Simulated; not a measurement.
# In3Al5N8: results and run times by method

The system is a periodic cell of composition In3Al5N8. A run at the HSE06 level (96 atoms, 1×1×1 k mesh) needed 7.7 min, on 7 threads of an Arm Neoverse V2.

Cell: 96 atoms, space group P1, edges of 9.788, 11.311 and 10.548 Å, angles of 90°, 12.17 Å³ per atom. Single point with forces, populations and analysis of states, run with an electronic-structure code. Settings: plane waves to 420 eV with PAW; a 1×1×1 k mesh; no spin polarisation. HSE06 took 7.7 min on 7 threads of an Arm Neoverse V2. Result: gap 2.84 eV, largest force 0.174 eV/Å.

Starting cell: 96 atoms, space group P1, edges of 9.824, 11.344 and 10.522 Å, angles of 90°, 12.21 Å³ per atom. Relaxation of the atoms and part of the cell, run with an electronic-structure code. Further output: populations. Settings: plane waves to 420 eV with PAW; a 1×1×1 shifted k mesh; no spin polarisation; symmetry off. PBEsol took 2.1 min on 7 threads of an Arm Neoverse V2. Result: relaxed volume 12.17 Å³/atom, gap 2.50 eV.

Each time is the wall time of a single run on a host shared with other jobs, which makes it rough. The times of the program are those of a development build of December 2026. Gaps are read on the k mesh, which can miss the band edges. The results hold for the settings shown, and need not be converged.
